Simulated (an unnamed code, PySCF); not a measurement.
# Timings for C4H5S: PBE, CCSD(T) and more

C4H5S (SMILES C=CC(=C)[S-]) has 10 atoms, and is taken here with a charge of −1 and with spin multiplicity 1.

Neighbour distances: C–S 1.72 Å, C–C 1.33 to 1.46 Å, C–H 1.08 to 1.09 Å. Single points, run with PySCF 2.14.0. Each run used 1 thread of an Intel Xeon at 2.5 GHz (Skylake/Cascade Lake).

| Method | Basis | Energy (hartree) | Correlation energy (hartree) | HOMO–LUMO gap (eV) | Wall time | Notes |
| --- | --- | --- | --- | --- | --- | --- |
| PBE | def2-SVP (99 functions) | −552.98916 | – | 1.99 | 81 s | also forces |
| HF | def2-SVP (99 functions) | −551.63315 | – | 9.70 | 20 s | also forces |
| B3LYP | 6-31G* (84 functions) | −553.60564 | – | 3.72 | 76 s | also forces |
| PBE0 | def2-SVP (99 functions) | −553.04188 | – | 3.85 | 66 s | also forces |
| CCSD | 6-311G** (128 functions) | −552.66724 | −0.74058 | – | 2.6 min | 9 frozen orbitals |

At the same numerical settings on the same kind of machine, PBE0/def2-SVP took about 0.81 times as long as PBE/def2-SVP. A ratio under one can come from fewer iterations or a quieter host. No ratio to PBE/def2-SVP is drawn for B3LYP/6-31G* or CCSD/6-311G**, since the runs differ in settings. The highest filled level lies above zero in at least one run, where the extra charge is then held only by the finite basis.

Another geometry was used too. Neighbour distances: C–S 1.74 Å, C–C 1.34 to 1.48 Å, C–H 1.09 to 1.10 Å. Single points, run with the unnamed code. Each run used 2 threads of an Intel Xeon at 2.7 GHz.

| Method | Basis | Energy (hartree) | Correlation energy (hartree) | Notes |
| --- | --- | --- | --- | --- |
| MP2 | def2-TZVPPD (284 functions) | −552.79765 | −0.83963 | 9 frozen orbitals |
| CCSD(T) | def2-SVPD (147 functions) | −552.44911 | −0.78811 | 9 frozen orbitals |

The CCSD(T)/def2-SVPD run was launched with `dft run input.yaml --threads 2 --pin off --max-ram 5220MiB --events-out events.jsonl --progress --plain --runs-dir runs`.

Times are wall-clock times, each measured once on a host shared with other jobs, which makes it rough. The unnamed code was a development build of December 2026. Results belong to these settings; their convergence is not shown here.
